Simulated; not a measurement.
# Timings for CrN2H4O2: PBE, PBE0 and more

CrN2H4O2 has 9 atoms, and is taken here with a charge of +1 and with spin multiplicity 2. A run at the PBE0-D4/def2-TZVP level (193 basis functions) needed 6.5 s, on 4 threads of an AMD EPYC 7B13 (Zen 3), building on an earlier run.

Neighbour distances: Cr–O 1.77 Å, Cr–N 1.60 Å, O–H 0.97 Å, N–H 1.02 Å. Single points, computed with an electronic-structure code. Settings: def2-TZVP (193 functions); unrestricted; no search from other starts; started from an earlier run. Each one ran with 4 threads of an AMD EPYC 7B13 (Zen 3).
- PBE-D4: 3.4 s; energy −1306.16859 hartree
- r²SCAN-D4: 7.0 s; energy −1306.48880 hartree
- PBE0-D4: 6.5 s; energy −1306.08088 hartree

No ratio to PBE-D4 is drawn for r²SCAN-D4 or PBE0-D4, because of a start from an earlier run. ⟨S²⟩ of the unrestricted determinant reaches 1.10, against 0.75 for a pure spin state.

The PBE0-D4 run was launched with `dft run in.yaml --threads 4 --pin off --events-out ev --progress --plain --max-ram 3916MiB`.

Each time is the wall time of a single run on a shared host, where other jobs can slow it. The times of the program are those of a development build of December 2026. Results belong to these settings; their convergence is not shown here.
